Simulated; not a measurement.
# What PBEsol and r²SCAN cost for GeSi

The system is a periodic cell of composition GeSi. A run at the r²SCAN level (64 atoms, 1×1×1 shifted k mesh) needed 11 s, on one NVIDIA H100 GPU and 4 threads of an AMD EPYC 7R13 (Zen 3). Every run below took under a minute.

Cell: 64 atoms, space group P1, edges of 11.087 Å, angles of 90°, 21.29 Å³ per atom. Single point with forces, populations and analysis of states, computed with an electronic-structure code. Settings: plane waves to 500 eV with PAW; a 1×1×1 shifted k mesh; no spin polarisation; symmetry off. r²SCAN took 11 s on one NVIDIA H100 GPU and 4 threads of an AMD EPYC 7R13 (Zen 3). Result: gap 1.38 eV, largest force 0.047 eV/Å.

Starting cell: 64 atoms, space group P1, edges of 11.108 Å, angles of 90°, 21.42 Å³ per atom. Relaxation of the atoms and part of the cell, computed with an electronic-structure code. Further output: populations and fields on a grid. Settings: plane waves to 420 eV with PAW; a 1×1×1 shifted k mesh; no spin polarisation; symmetry off. PBEsol took 18 s on one NVIDIA H100 GPU and 4 threads of an AMD EPYC 7R13 (Zen 3). Result: relaxed volume 21.29 Å³/atom, gap 1.04 eV.

The r²SCAN run was launched with `dft run in.yaml --threads 4 --pin off --max-ram 42750MiB --runs-dir r --events-out ev --progress --plain --backend cuda --devices 0, --max-vram 37GiB`.

Times are wall-clock times, each measured once on a shared host, where other jobs can slow it. Other jobs may have used the GPU too. The times of the program are those of a development build of December 2026. Gaps are read on the k mesh, which can miss the band edges. The results hold for the settings shown, and need not be converged.
